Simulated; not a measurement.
# Li11: results and run times by method

The system is a slab of composition Li11. A run at the r²SCAN level (11 atoms, 7×11×1 k mesh) finished in 27 s, on 2 threads of an Intel Xeon at 2.3 GHz. Every run below took under a minute.

Starting cell: 11 atoms, edges of 4.854, 2.973 and 30.014 Å, angles of 90°. Relaxation of the atoms, run with an electronic-structure code. Settings: plane waves to 420 eV with PAW; a 7×11×1 k mesh; no spin polarisation. PBE took 40 s on 2 threads of an Intel Xeon at 2.3 GHz. Result: no gap.

Another structure of this composition: 11 atoms, edges of 4.917, 3.011 and 30.194 Å, angles of 90°. Single point with forces, computed with an electronic-structure code. Settings: plane waves to 500 eV with PAW; a 7×11×1 k mesh; no spin polarisation. r²SCAN took 27 s on 2 threads of an Intel Xeon at 2.3 GHz. Result: no gap, largest force 0.085 eV/Å.

The r²SCAN run was launched with `dft run input.yaml --threads 2 --pin off --max-ram 4096MiB --backend cpu --events-out ev --progress --plain --runs-dir out`.

Times are wall-clock times, each measured once on a shared host, where other jobs can slow it. The times of the program are those of a development build of December 2026. Results belong to these settings; their convergence is not shown here.
